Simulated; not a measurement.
# The cost of calculations on C2H3BGa

C2H3BGa has 7 atoms, and is taken here with a charge of −1 and with spin multiplicity 1. A run at the CCSD(T)/def2-SVPD level (122 basis functions) finished in 15 s, on 2 threads of an Arm Neoverse V1. Every run below took under a minute.

Neighbour distances include: Ga–C 1.95 Å, Ga–B 2.46 Å, C–C 1.31 Å, B–C 1.59 to 1.78 Å. Single points, run with an electronic-structure code. Each run used 2 threads of an Arm Neoverse V1.

| Method | Basis | Energy (hartree) | Correlation energy (hartree) | HOMO–LUMO gap (eV) | Wall time | Notes |
| --- | --- | --- | --- | --- | --- | --- |
| PBE0 | def2-TZVPD (192 functions) | −2027.32597 | – | 3.61 | 5.4 s | also forces |
| MP2 | def2-TZVPPD (216 functions) | −2026.03319 | −0.66377 | – | 6.0 s | 12 frozen orbitals |
| CCSD(T) | def2-SVPD (122 functions) | −2025.64908 | −0.63719 | – | 15 s | 12 frozen orbitals |

No ratio to PBE0/def2-TZVPD is drawn for MP2/def2-TZVPPD or CCSD(T)/def2-SVPD, since the runs differ in settings.

The CCSD(T)/def2-SVPD run was launched with `dft run input.yaml --threads 2 --pin off --max-ram 4350MiB --events-out events.jsonl --progress --plain --runs-dir runs`.

Each time is the wall time of a single run on a host shared with other jobs, which makes it rough. The times of the program are those of a development build of December 2026. Unless noted, its times include a search for a lower state from other starts. The results hold for the settings shown, and need not be converged.
